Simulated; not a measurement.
# How long does PBE0 take for Cs5H6?

Cs5H6 has 11 atoms, and is taken here as neutral and with spin multiplicity 2. A run at the PBE0-D4/def2-TZVPD level (214 basis functions) finished in 13 s, on 4 threads of an Arm Neoverse V2, building on an earlier run.

Neighbour distances: Cs–Cs 4.35 to 5.95 Å, Cs–H 2.86 to 3.43 Å. Single points, computed with an electronic-structure code. Settings: def2-TZVPD (214 functions); unrestricted; no search from other starts; core potential; started from an earlier run. Each run used 4 threads of an Arm Neoverse V2.

| Method | Energy (hartree) | Wall time |
| --- | --- | --- |
| PBE-D4 | −104.33409 | 9.0 s |
| r²SCAN-D4 | −104.35035 | 20 s |
| PBE0-D4 | −104.30364 | 13 s |

No ratio to PBE-D4 is drawn for r²SCAN-D4 or PBE0-D4, because of a start from an earlier run.

The PBE0-D4 run was launched with `dft run in.yaml --threads 4 --pin off --events-out ev --progress --plain --max-ram 3916MiB`.

Times are wall-clock times, each measured once on a host shared with other jobs, which makes it rough. The program was a development build of December 2026, and later builds may differ in speed. Results belong to these settings; their convergence is not shown here.
